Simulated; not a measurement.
# What r²SCAN and CCSD(T) cost for C3H6ClFSi

C3H6ClFSi (SMILES CC(=CCl)[SiH2]F) has 12 atoms, and is taken here as neutral and with spin multiplicity 1. A run at the CCSD(T)/def2-SVP level (122 basis functions) finished in 24 s, on 2 threads of an Intel Xeon at 2.7 GHz.

Neighbour distances include: C–Cl 1.75 Å, Si–F 1.65 Å, Si–C 1.89 Å, C–C 1.35 to 1.51 Å. Single points, run with an electronic-structure code. Hardware for each run: 2 threads of an Intel Xeon at 2.7 GHz.

| Method | Basis | Energy (hartree) | Correlation energy (hartree) | Wall time | Notes |
| --- | --- | --- | --- | --- | --- |
| MP2 | def2-TZVPP (292 functions) | −966.18293 | −1.05855 | 18 s | 14 frozen orbitals |
| CCSD(T) | def2-SVP (122 functions) | −965.51204 | −0.90926 | 24 s | 14 frozen orbitals |

No cost ratio is given, since the runs differ in settings.

Another geometry was used too. Neighbour distances include: C–Cl 1.72 Å, Si–F 1.61 Å, Si–C 1.89 Å, C–C 1.33 to 1.50 Å. Single point, computed with an electronic-structure code. Settings: def2-SVP (122 functions); no search from other starts. r²SCAN-D4 took 3.3 s on 2 threads of an Intel Xeon at 2.7 GHz. Result: energy −966.93163 hartree.

The CCSD(T)/def2-SVP run was launched with `dft run input.yaml --threads 2 --pin off --max-ram 4350MiB --events-out events.jsonl --progress --plain --runs-dir runs`.

Times are wall-clock times, each measured once on a shared host, where other jobs can slow it. The program was a development build of December 2026, and later builds may differ in speed. Unless noted, its times include a search for a lower state from other starts. Results belong to these settings; their convergence is not shown here.
